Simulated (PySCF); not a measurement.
# Timings for C2H10BPSi: PBE0, ωB97X and more

C2H10BPSi (SMILES CB(C)P[SiH3]) has 15 atoms, and is taken here as neutral and with spin multiplicity 1. An NMR calculation at the ωB97X/def2-TZVP level (227 basis functions) finished in 74 s in PySCF, on 1 thread of an Arm Neoverse N1. Every run below took under five minutes.

Neighbour distances include: Si–P 2.22 Å, B–P 1.87 Å, B–C 1.58 Å, P–H 1.38 Å. NMR calculations, run with PySCF 2.14.0 (with in-house routines). Settings: density fitting. Hardware for each run: 1 thread of an Arm Neoverse N1.

| Method | Basis | Mean C shielding (ppm) | Mean H shielding (ppm) | HOMO–LUMO gap (eV) | Wall time | Notes |
| --- | --- | --- | --- | --- | --- | --- |
| BHandHLYP | pcSseg-1 (149 functions) | 170.5 | 29.90 | 8.09 | 27 s |  |
| PBE0 | MINI (43 functions) | 202.4 | 29.15 | 5.98 | 7.3 s | continuum solvent, benzene |
| ωB97X | def2-TZVP (227 functions) | 176.7 | 29.90 | 10.48 | 74 s |  |

No ratio to BHandHLYP/pcSseg-1 is drawn for PBE0/MINI or ωB97X/def2-TZVP, since the runs differ in settings.

Each time is the wall time of a single run on a shared host, where other jobs can slow it. Results belong to these settings; their convergence is not shown here.
